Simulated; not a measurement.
# C5H6BNO at 2 levels of theory: results, times and hardware

C5H6BNO (SMILES Bc1[nH]ccc1C=O) has 14 atoms, and is taken here as neutral and with spin multiplicity 1. A run at the r²SCAN-D4/def2-SVP level (142 basis functions) took 1.6 s, on 2 threads of an Intel Xeon 6975P-C (Granite Rapids).

Neighbour distances include: C–O 1.21 Å, C–N 1.35 to 1.37 Å, C–C 1.37 to 1.45 Å, B–C 1.52 Å. Single points, computed with an electronic-structure code. Each one ran with 2 threads of an Intel Xeon 6975P-C (Granite Rapids).

| Method | Basis | Energy (hartree) | HOMO–LUMO gap (eV) | Wall time | Notes |
| --- | --- | --- | --- | --- | --- |
| r²SCAN-D4 | def2-SVP (142 functions) | −348.49014 | 2.86 | 1.6 s | no search from other starts |
| HF | STO-3G (46 functions) | −342.41537 | – | 0.22 s |  |

No ratio is drawn from the two times, since the runs differ in settings.

The r²SCAN-D4/def2-SVP run was launched with `dft run input.yaml --threads 2 --pin off --max-ram 5220MiB --events-out events.jsonl --progress --plain --runs-dir runs`.

Each time is the wall time of a single run on a shared host, where other jobs can slow it. The program was a development build of December 2026, and later builds may differ in speed. Unless noted, its times include a search for a lower state from other starts. Results belong to these settings; their convergence is not shown here.
